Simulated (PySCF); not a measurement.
# C5H12N2Si at 2 levels of theory: results, times and hardware

C5H12N2Si (SMILES [H]N=CC1CCN([SiH3])C1) has 20 atoms, and is taken here as neutral and with spin multiplicity 1. An NMR calculation at the PBE0/pcSseg-1 level (203 basis functions) needed 75 s in PySCF, on 1 thread of an Arm Neoverse V1. Every run below took under five minutes.

Neighbour distances include: Si–N 1.71 Å, C–N 1.25 to 1.44 Å, C–C 1.50 to 1.55 Å, Si–H 1.46 to 1.47 Å. NMR calculation with field gradients and fields on a grid, computed with PySCF 2.14.0 (with in-house routines). Settings: pcSseg-1 (203 functions); density fitting. PBE0 took 75 s on 1 thread of an Arm Neoverse V1. Result: mean C shielding 111.9 ppm, mean H shielding 27.52 ppm, HOMO–LUMO gap 6.60 eV.

Another geometry was used too. Neighbour distances include: Si–N 1.73 Å, C–N 1.27 to 1.45 Å, C–C 1.50 to 1.55 Å, Si–H 1.49 to 1.50 Å. TDDFT calculation with polarisability, computed with PySCF 2.14.0 (with in-house routines). Settings: def2-SVPD (260 functions); density fitting; continuum solvent, chloroform. ωB97X-D (6 singlets) took 2.1 min on 1 thread of an Arm Neoverse N1. Result: lowest singlet excitation 5.52 eV, HOMO–LUMO gap 9.94 eV.

Each time is the wall time of a single run on a host shared with other jobs, which makes it rough. Results belong to these settings; their convergence is not shown here.
